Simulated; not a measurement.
# C2H8BClSi: results and run times by method

C2H8BClSi (SMILES BC(Cl)[SiH2]C) has 13 atoms, and is taken here as neutral and with spin multiplicity 1. A run at the CCSD(T)/def2-SVP level (118 basis functions) took 5.7 s, on 2 threads of an Intel Xeon 6975P-C (Granite Rapids). Every run below took under ten seconds.

Neighbour distances include: C–Cl 1.83 Å, Si–C 1.88 to 1.93 Å, B–C 1.54 Å, Si–H 1.49 Å. Single points, run with an electronic-structure code. Hardware for each run: 2 threads of an Intel Xeon 6975P-C (Granite Rapids).

| Method | Basis | Energy (hartree) | Correlation energy (hartree) | Wall time | Notes |
| --- | --- | --- | --- | --- | --- |
| MP2 | def2-TZVPP (289 functions) | −854.33297 | −0.76852 | 5.7 s | 13 frozen orbitals |
| CCSD(T) | def2-SVP (118 functions) | −853.88268 | −0.69454 | 5.7 s | 13 frozen orbitals |

No ratio is drawn from the two times, since the runs differ in settings.

Another geometry was used too. Neighbour distances include: C–Cl 1.80 Å, Si–C 1.89 to 1.94 Å, B–C 1.53 Å, Si–H 1.47 Å. Single point, computed with an electronic-structure code. Settings: def2-SVP (118 functions); no search from other starts. r²SCAN-D4 took 1.3 s on 2 threads of an Intel Xeon 6975P-C (Granite Rapids). Result: energy −855.11292 hartree, HOMO–LUMO gap 4.50 eV.

The CCSD(T)/def2-SVP run was launched with `dft run input.yaml --threads 2 --pin off --max-ram 5220MiB --events-out events.jsonl --progress --plain --runs-dir runs`.

Times are wall-clock times, each measured once on a shared host, where other jobs can slow it. The times of the program are those of a development build of December 2026. Unless noted, its times include a search for a lower state from other starts. Results belong to these settings; their convergence is not shown here.
